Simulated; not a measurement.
# CH12O13Si4: results and run times by method

CH12O13Si4 (SMILES CO[Si](O[Si](O)(O)O)(O[Si](O)(O)O)O[Si](O)(O)O) has 30 atoms, and is taken here as neutral and with spin multiplicity 1. A run at the CCSD(T)/def2-SVP level (328 basis functions) needed 19 s, on one NVIDIA H100 GPU and 11 threads of an AMD EPYC 7R13 (Zen 3). Every run below took under a minute.

Neighbour distances: Si–O 1.61 to 1.65 Å, C–O 1.41 Å, O–H 0.96 to 0.98 Å, C–H 1.09 Å. Single points, computed with an electronic-structure code. Each one ran with one NVIDIA H100 GPU and 11 threads of an AMD EPYC 7R13 (Zen 3).

| Method | Basis | Energy (hartree) | Correlation energy (hartree) | HOMO–LUMO gap (eV) | Dipole (D) | Wall time | Notes |
| --- | --- | --- | --- | --- | --- | --- | --- |
| LDA | def2-TZVPP (770 functions) | −2170.73463 | – | 5.95 | – | 2.8 s |  |
| BLYP-D4 | def2-TZVPP (770 functions) | −2182.53020 | – | 5.95 | – | 2.6 s |  |
| B97M-V | def2-TZVPP (770 functions) | −2182.06429 | – | 6.71 | – | 4.0 s |  |
| r²SCAN-D4 | def2-TZVPP (770 functions) | −2182.08284 | – | 6.94 | 4.53 | 3.9 s | also forces |
| CAM-B3LYP-D4 | def2-TZVPP (770 functions) | −2182.42023 | – | 10.86 | – | 3.6 s |  |
| HSE06-D4 | def2-TZVPP (770 functions) | −2181.03189 | – | 7.81 | – | 3.5 s |  |
| PBE0-D4 | def2-TZVPP (770 functions) | −2181.10446 | – | 8.58 | – | 3.0 s |  |
| PBE-QIDH | def2-TZVPP (770 functions) | −2180.63316 | – | – | – | 5.5 s | 34 frozen orbitals |
| MP2 | def2-TZVPP (770 functions) | −2178.99053 | −3.70349 | – | – | 3.8 s | 34 frozen orbitals |
| RPA@PBE | def2-TZVPP (770 functions) | −2180.69319 | −5.63507 | – | – | 6.0 s | 34 frozen orbitals |
| CCSD(T) | def2-SVP (328 functions) | −2176.52806 | −3.02224 | – | – | 19 s | 34 frozen orbitals |

No ratio to LDA/def2-TZVPP is drawn for the higher levels, because of different settings or a GPU on a shared host.

The CCSD(T)/def2-SVP run was launched with `dft run in.yaml --threads 11 --pin off --events-out ev --progress --plain --max-ram 120832MiB --backend cuda --devices 0, --max-vram 75GiB`.

Times are wall-clock times, each measured once on a host shared with other jobs, which makes it rough. The program was a development build of December 2026, and later builds may differ in speed. Unless noted, its times include a search for a lower state from other starts. Results belong to these settings; their convergence is not shown here.
